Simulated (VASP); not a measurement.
Timings for Li5Mg: LDA, r²SCAN and more

The system is a crystal of composition Li5Mg. A run at the r²SCAN level (6 atoms, 3×3×3 k mesh) needed 2.4 min in VASP, with 1 MPI rank on an Intel Xeon Platinum 8259CL (Cascade Lake). Every run below took under five minutes.

Cell: 6 atoms, space group P-62m, edges of 5.274, 5.274 and 5.053 Å, angles of 90°, 90° and 120°, 20.29 Å³ per atom. Single points with forces and stress, computed with VASP 6.6.1. Settings: no spin polarisation.

Method  Basis                    k mesh  Gap (eV)  Pressure (GPa)  Largest force (eV/Å)  Wall time  Hardware                                               Notes
LDA     PAW (Li_sv, Mg), 750 eV  6×6×5   none      −1.3            0.005                 48 s       1 MPI rank, Intel Xeon
PBEsol  PAW (Li_sv, Mg), 750 eV  4×4×4   none      −0.2            0.002                 32 s       1 MPI rank, Intel Xeon                                 also fields on a grid
r²SCAN  PAW (Li_sv, Mg), 520 eV  3×3×3   none      –               0.100                 2.4 min    1 MPI rank, Intel Xeon Platinum 8259CL (Cascade Lake)

No ratio to LDA is drawn for r²SCAN, since the runs differ in hardware and settings. The time of r²SCAN includes a first step with PBE, which took 13 s.

Each step of the r²SCAN run was launched with:
    mpirun -np 1 vasp_std > vasp.out

Each time is the wall time of a single run on a host shared with other jobs, which makes it rough. The 3×3×3 mesh is coarse, and a denser one would cost more. Results belong to these settings; their convergence is not shown here.
